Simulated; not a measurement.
# The cost of calculations on C3H9GdN6

C3H9GdN6 has 19 atoms, and is taken here as neutral and with spin multiplicity 8, which need not be its ground state. A run at the MP2/def2-SVP level (249 basis functions) took 21 s, on 4 threads of an Arm Neoverse V1, building on an earlier run. Every run below took under a minute.

Neighbour distances include: Gd–N 2.40 Å, Gd–C 2.79 Å, C–N 1.33 Å, N–H 1.02 Å. Single points, computed with an electronic-structure code. Settings: unrestricted; no search from other starts; core potential; started from an earlier run. Each one ran with 4 threads of an Arm Neoverse V1.

| Method | Basis | Energy (hartree) | Correlation energy (hartree) | Wall time | Notes |
| --- | --- | --- | --- | --- | --- |
| PBE-D4 | def2-SVP (249 functions) | −1213.20673 | – | 11 s |  |
| r²SCAN-D4 | def2-TZVP (426 functions) | −1213.88541 | – | 39 s |  |
| B3LYP-D4 | def2-TZVP (426 functions) | −1214.30382 | – | 43 s |  |
| PBE0-D4 | def2-SVP (249 functions) | −1213.13297 | – | 18 s |  |
| MP2 | def2-SVP (249 functions) | −1211.08427 | −2.24711 | 21 s | 13 frozen orbitals |

No ratio to PBE-D4/def2-SVP is drawn for the higher levels, because of different settings or a start from an earlier run.

The MP2/def2-SVP run was launched with `dft run in.yaml --threads 4 --pin off --events-out ev --progress --plain --max-ram 6963MiB`.

Times are wall-clock times, each measured once on a shared host, where other jobs can slow it. The times of the program are those of a development build of December 2026. The results hold for the settings shown, and need not be converged.
